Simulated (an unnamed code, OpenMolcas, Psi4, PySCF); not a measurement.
# How long does CCSD(T) take for CH5Si?

CH5Si (SMILES C[SiH2]) has 7 atoms, and is taken here as neutral and with spin multiplicity 4, which need not be its ground state. A run at the CCSD(T)/aug-cc-pVDZ level (95 basis functions) needed 95 s in the unnamed code, on 1 thread of an AMD EPYC 7R43 (Zen 3).

Neighbour distances: Si–C 1.87 Å, Si–H 1.49 Å, C–H 1.09 Å. Single points, run with the unnamed code. Settings: unrestricted.

| Method | Basis | Energy (hartree) | Correlation energy (hartree) | Wall time | Hardware | Notes |
| --- | --- | --- | --- | --- | --- | --- |
| PBE | aug-cc-pVDZ (95 functions) | −330.06423 | – | 30 s | 1 thread, AMD EPYC 7R43 (Zen 3) |  |
| SVWN5 | aug-cc-pVDZ (95 functions) | −328.70167 | – | 26 s | 1 thread, AMD EPYC 7R43 (Zen 3) |  |
| r²SCAN | aug-cc-pVDZ (95 functions) | −330.21938 | – | 53 s | 1 thread, AMD EPYC 7R43 (Zen 3) |  |
| HF | aug-cc-pVDZ (95 functions) | −329.39333 | – | 31 s | 1 thread, AMD EPYC 7R43 (Zen 3) |  |
| B3LYP | aug-cc-pVDZ (95 functions) | −330.29537 | – | 29 s | 1 thread, AMD EPYC 7R43 (Zen 3) |  |
| HSE06 | aug-cc-pVDZ (95 functions) | −330.08736 | – | 41 s | 1 thread, AMD EPYC 7R43 (Zen 3) |  |
| ωB97M-V | aug-cc-pVDZ (95 functions) | −330.19337 | – | 6.2 min | 1 thread, AMD EPYC 7R43 (Zen 3) |  |
| PBE-QIDH | aug-cc-pVDZ (95 functions) | −329.97819 | – | 27 s | 1 thread, AMD EPYC 7R43 (Zen 3) | 6 frozen orbitals |
| MP2 | aug-cc-pVDZ (95 functions) | −329.62450 | −0.23117 | 24 s | 1 thread, AMD EPYC 7R43 (Zen 3) | 6 frozen orbitals |
| RPA@PBE | aug-cc-pVDZ (95 functions) | −329.85030 | −0.48976 | 61 s | 1 thread, AMD EPYC 7R43 (Zen 3) | 6 frozen orbitals |
| CCSD(T) | aug-cc-pVDZ (95 functions) | −329.68010 | −0.28677 | 95 s | 1 thread, AMD EPYC 7R43 (Zen 3) | 6 frozen orbitals |
| CCSDT | STO-3G (19 functions) | −325.53759 | −0.11154 | 2.3 s | 1 thread, Arm Neoverse V1 | 6 frozen orbitals |
| CCSDT(Q) | STO-3G (19 functions) | −325.53783 | −0.11179 | 2.2 s | 1 thread, Arm Neoverse V1 | 6 frozen orbitals |
| full CI | STO-3G (19 functions) | −325.53788 | – | 25 s | 1 thread, Arm Neoverse V1 | 6 frozen orbitals |

No ratio to PBE/aug-cc-pVDZ is drawn for the higher levels, because of different hardware or settings or searches for a lower state. MP2/aug-cc-pVDZ gives 81 % of the correlation energy of CCSD(T)/aug-cc-pVDZ. The T1 diagnostic reaches 0.074, so coupled cluster is less dependable here than usual.

The geometry is the same as above. Single points, run with Psi4 1.11. Settings: aug-cc-pVDZ (95 functions); unrestricted.

| Method | Energy (hartree) | Correlation energy (hartree) | Dipole (D) | Hardware | Notes |
| --- | --- | --- | --- | --- | --- |
| PBE | −330.06423 | – | 0.77 | 1 thread, Intel Xeon Platinum 8259CL (Cascade Lake) | also forces |
| r²SCAN | −330.21937 | – | 0.73 | 1 thread, Intel Xeon Platinum 8259CL (Cascade Lake) |  |
| HF | −329.36962 | – | 1.29 | 1 thread, AMD EPYC 7R43 (Zen 3) |  |
| B3LYP | −330.29537 | – | 1.13 | 1 thread, Intel Xeon Platinum 8259CL (Cascade Lake) |  |
| DSD-PBEP86 | −329.86483 | – | – | 1 thread, Intel Xeon 6975P-C (Granite Rapids) | 6 frozen orbitals; density fitting for correlation |
| MP2 | −329.61779 | −0.24817 | – | 1 thread, AMD EPYC 7R43 (Zen 3) | 6 frozen orbitals |
| MP3 | −329.64944 | −0.27982 | – | 1 thread, Intel Xeon 6975P-C (Granite Rapids) | 6 frozen orbitals |
| CCSD | −329.65696 | −0.28734 | – | 1 thread, AMD EPYC 7R43 (Zen 3) | 6 frozen orbitals |

MP2 gives 86 % of the correlation energy of CCSD.

The geometry is the same as above. Single points, computed with PySCF 2.14.0. Settings: unrestricted.

| Method | Basis | Energy (hartree) | Correlation energy (hartree) | Dipole (D) | Hardware | Notes |
| --- | --- | --- | --- | --- | --- | --- |
| PBE | STO-3G (19 functions) | −326.02592 | – | 1.34 | 1 thread, Intel Xeon Platinum 8259CL (Cascade Lake) |  |
| r²SCAN | aug-cc-pVDZ (95 functions) | −330.21938 | – | 0.73 | 1 thread, Arm Neoverse V2 |  |
| B3LYP | aug-cc-pVDZ (95 functions) | −330.28475 | – | 1.09 | 1 thread, Arm Neoverse V2 |  |
| B2PLYP | aug-cc-pVDZ (95 functions) | −330.08430 | – | – | 1 thread, Arm Neoverse V2 | 6 frozen orbitals |
| MP2 | STO-3G (19 functions) | −325.48576 | −0.06808 | – | 1 thread, Intel Xeon Platinum 8259CL (Cascade Lake) | 6 frozen orbitals |
| CISD | STO-3G (19 functions) | −325.51769 | −0.10001 | – | 1 thread, Intel Xeon Platinum 8259CL (Cascade Lake) | 6 frozen orbitals |

The geometry is the same as above. Single points, computed with OpenMolcas 26.06. Settings: aug-cc-pVDZ (95 functions). Hardware for each run: 1 thread of an AMD EPYC 9R45 (Zen 5).

| Method | Energy (hartree) | Dipole (D) | Notes |
| --- | --- | --- | --- |
| PBE | −330.06423 | 0.77 | unrestricted |
| r²SCAN | −330.21940 | 0.73 | unrestricted |
| HF | −329.39333 | 2.73 | unrestricted |
| B3LYP | −330.29537 | 1.13 | unrestricted |
| CCSD(T) | −329.68008 | – | 6 frozen orbitals; restricted open-shell |

The CCSD(T)/aug-cc-pVDZ (unnamed code) run was launched with `dft run input.yaml --threads 1 --pin off --max-ram 3480MiB --events-out events.jsonl --progress --plain --runs-dir runs`.

Times are wall-clock times, each measured once on a host shared with other jobs, which makes it rough. The unnamed code was a development build of December 2026, and later builds may differ in speed. Unless noted, its times include a search for a lower state from other starts. The results hold for the settings shown, and need not be converged.
